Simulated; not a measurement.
What PBE and PBE0 cost for Zn3Sb4O6F6

The system is a crystal of composition Zn3Sb4O6F6. A run at the PBE0 level (19 atoms, 4×4×4 k mesh) finished in 3.1 min, on 6 threads of an Intel Xeon Platinum 8259CL (Cascade Lake). Every run below took under five minutes.

Starting cell: 19 atoms, space group I-43m, edges of 7.040 Å, angles of 109.5°, 14.14 Å³ per atom. Relaxations of cell and atoms, computed with an electronic-structure code. Settings: a 6×6×6 k mesh; no spin polarisation. Each one ran with 6 threads of an Intel Xeon Platinum 8259CL (Cascade Lake).

Method  Basis                         Relaxed volume (Å³/atom)  Gap (eV)  Wall time
PBE     PAW (an earlier set), 420 eV  15.10                     3.11      79 s
PBEsol  PAW (an earlier set), 420 eV  14.31                     2.85      66 s
r²SCAN  PAW (an earlier set), 500 eV  14.34                     3.55      93 s

No ratio to PBE is drawn for r²SCAN, since the runs differ in settings.

Another cell: 19 atoms, space group I-43m, edges of 7.073 Å, angles of 109.5°, 14.34 Å³ per atom. Single point with forces, stress, DOS, Bader charges, populations and fields on a grid, run with an electronic-structure code. Settings: plane waves to 420 eV with PAW (an earlier set); a 4×4×4 k mesh; no spin polarisation. PBE0 took 3.1 min on 6 threads of an Intel Xeon Platinum 8259CL (Cascade Lake). Result: gap 5.29 eV, pressure 0.5 GPa, largest force 0.296 eV/Å.

The PBE0 run was launched with:
    dft run input.yaml --threads 6 --pin off --max-ram 14336MiB --backend cpu --events-out ev --progress --plain --runs-dir out

Each time is the wall time of a single run on a host shared with other jobs, which makes it rough. The times of the program are those of a development build of December 2026. Gaps are read on the k mesh, which can miss the band edges. Results belong to these settings; their convergence is not shown here.
